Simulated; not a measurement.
# The cost of calculations on B5Cl3

B5Cl3 has 8 atoms, and is taken here as neutral and with spin multiplicity 1. A run at the CCSD(T)/def2-SVP level (124 basis functions) finished in 11 s, on 4 threads of an Arm Neoverse V1, building on an earlier run.

Neighbour distances: B–Cl 1.69 to 1.75 Å, B–B 1.52 to 2.06 Å. Single points, computed with an electronic-structure code. Settings: no search from other starts. Hardware for each run: 4 threads of an Arm Neoverse V1.

| Method | Basis | Energy (hartree) | Correlation energy (hartree) | HOMO–LUMO gap (eV) | Dipole (D) | Wall time | Notes |
| --- | --- | --- | --- | --- | --- | --- | --- |
| PBE-D4 | def2-TZVP (266 functions) | −1504.21551 | – | 2.11 | 2.10 | 4.3 s | started from an earlier run; also forces |
| r²SCAN-D4 | def2-TZVP (266 functions) | −1504.79293 | – | 2.44 | – | 7.5 s | started from an earlier run |
| HF | STO-3G (52 functions) | −1485.54786 | – | 10.83 | – | 0.20 s |  |
| CAM-B3LYP-D4 | def2-TZVP (266 functions) | −1504.89642 | – | 6.23 | – | 7.0 s | started from an earlier run |
| LC-ωPBE | def2-TZVP (266 functions) | −1504.42874 | – | 8.42 | – | 4.6 s | started from an earlier run |
| PBE0-D4 | def2-TZVP (266 functions) | −1504.33892 | – | 3.93 | – | 8.0 s | started from an earlier run |
| MP2 | def2-TZVP (266 functions) | −1503.01612 | −1.03507 | – | – | 5.5 s | 20 frozen orbitals; started from an earlier run |
| CCSD(T) | def2-SVP (124 functions) | −1502.27734 | −0.89652 | – | – | 11 s | 20 frozen orbitals; started from an earlier run |

No ratio to PBE-D4/def2-TZVP is drawn for the higher levels, since the runs differ in settings.

The CCSD(T)/def2-SVP run was launched with `dft run in.yaml --threads 4 --pin off --events-out ev --progress --plain --max-ram 4787MiB`.

Times are wall-clock times, each measured once on a host shared with other jobs, which makes it rough. The program was a development build of December 2026, and later builds may differ in speed. Results belong to these settings; their convergence is not shown here.
